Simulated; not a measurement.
CH4O2S: results and run times by method

CH4O2S (SMILES OCOS) has 8 atoms, and is taken here as neutral and with spin multiplicity 1. A run at the r²SCAN-D4/def2-SVP level (80 basis functions) took 1.1 s, on 2 threads of an Arm Neoverse V1. Every run below took under ten seconds.

Neighbour distances include: S–O 1.66 Å, C–O 1.38 to 1.40 Å, S–H 1.35 Å, O–H 0.97 Å. Single points, computed with an electronic-structure code. Each run used 2 threads of an Arm Neoverse V1.

Method     Basis                    Energy (hartree)  Wall time  Notes
r²SCAN-D4  def2-SVP (80 functions)  −588.70616        1.1 s      no search from other starts
HF         STO-3G (28 functions)    −580.53990        0.10 s

No cost ratio is given, since the runs differ in settings.

The r²SCAN-D4/def2-SVP run was launched with:
    dft run input.yaml --threads 2 --pin off --max-ram 4350MiB --events-out events.jsonl --progress --plain --runs-dir runs

Times are wall-clock times, each measured once on a shared host, where other jobs can slow it. The times of the program are those of a development build of December 2026. Unless noted, its times include a search for a lower state from other starts. Results belong to these settings; their convergence is not shown here.
